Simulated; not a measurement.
# Timings for GaAlSi2H3: HF and r²SCAN

GaAlSi2H3 has 7 atoms, and is taken here with a charge of +1 and with spin multiplicity 1. A run at the r²SCAN-D4/def2-SVP level (101 basis functions) took 1.6 s, on 1 thread of an AMD EPYC 9R45 (Zen 5). Every run below took under ten seconds.

Neighbour distances include: Ga–Si 2.81 to 2.85 Å, Ga–Al 2.96 Å, Si–Si 2.38 Å, Al–Si 2.56 to 2.57 Å. Single points, run with an electronic-structure code. Each one ran with 1 thread of an AMD EPYC 9R45 (Zen 5).
- r²SCAN-D4 (def2-SVP, 101 functions; no search from other starts): 1.6 s; energy −2747.10076 hartree, HOMO–LUMO gap 0.97 eV
- HF (STO-3G, 48 functions): 1.1 s; energy −2712.49528 hartree

No ratio is drawn from the two times, since the runs differ in settings.

The r²SCAN-D4/def2-SVP run was launched with `dft run input.yaml --threads 1 --pin off --max-ram 2610MiB --events-out events.jsonl --progress --plain --runs-dir runs`.

Each time is the wall time of a single run on a shared host, where other jobs can slow it. The program was a development build of December 2026, and later builds may differ in speed. Unless noted, its times include a search for a lower state from other starts. Results belong to these settings; their convergence is not shown here.
